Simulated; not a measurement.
# Si2PH2F at 2 levels of theory: results, times and hardware

Si2PH2F (SMILES F[SiH2][Si+]=[P]) has 6 atoms, and is taken here with a charge of +1 and with spin multiplicity 2. A run at the r²SCAN-D4/def2-SVP level (78 basis functions) needed 17 s, on 1 thread of an Intel Xeon at 2.7 GHz. Every run below took under a minute.

Neighbour distances: Si–P 2.07 Å, Si–Si 2.34 Å, Si–F 1.61 Å, Si–H 1.46 Å. Single points, run with an electronic-structure code. Settings: unrestricted. Each run used 1 thread of an Intel Xeon at 2.7 GHz.

| Method | Basis | Energy (hartree) | Wall time | Notes |
| --- | --- | --- | --- | --- |
| r²SCAN-D4 | def2-SVP (78 functions) | −1020.56320 | 17 s | no search from other starts |
| HF | STO-3G (34 functions) | −1007.10671 | 4.5 s |  |

No cost ratio is given, since the runs differ in settings. ⟨S²⟩ of the unrestricted determinant reaches 1.48, against 0.75 for a pure spin state.

The r²SCAN-D4/def2-SVP run was launched with `dft run input.yaml --threads 1 --pin off --max-ram 2610MiB --events-out events.jsonl --progress --plain --runs-dir runs`.

Times are wall-clock times, each measured once on a shared host, where other jobs can slow it. The program was a development build of December 2026, and later builds may differ in speed. Unless noted, its times include a search for a lower state from other starts. The results hold for the settings shown, and need not be converged.
